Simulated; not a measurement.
# The cost of calculations on C2H2FNaZn

C2H2FNaZn has 7 atoms, and is taken here as neutral and with spin multiplicity 1. A run at the r²SCAN-D4/def2-SVP level (98 basis functions) took 1.9 s, on 2 threads of an Arm Neoverse V1.

Neighbour distances: Na–Zn 2.57 Å, Na–F 1.82 Å, C–C 1.20 Å, C–H 1.05 Å. No bond of normal length joins C2H2 and NaZnF, which come within 2.29 Å. Single points, run with an electronic-structure code. Hardware for each run: 2 threads of an Arm Neoverse V1.
- r²SCAN-D4 (def2-SVP, 98 functions; no search from other starts): 1.9 s; energy −2118.30781 hartree
- HF (STO-3G, 44 functions): 1.0 s; energy −2090.94296 hartree

No cost ratio is given, since the runs differ in settings.

The r²SCAN-D4/def2-SVP run was launched with `dft run input.yaml --threads 2 --pin off --max-ram 4350MiB --events-out events.jsonl --progress --plain --runs-dir runs`.

Times are wall-clock times, each measured once on a host shared with other jobs, which makes it rough. The times of the program are those of a development build of December 2026. Unless noted, its times include a search for a lower state from other starts. Results belong to these settings; their convergence is not shown here.
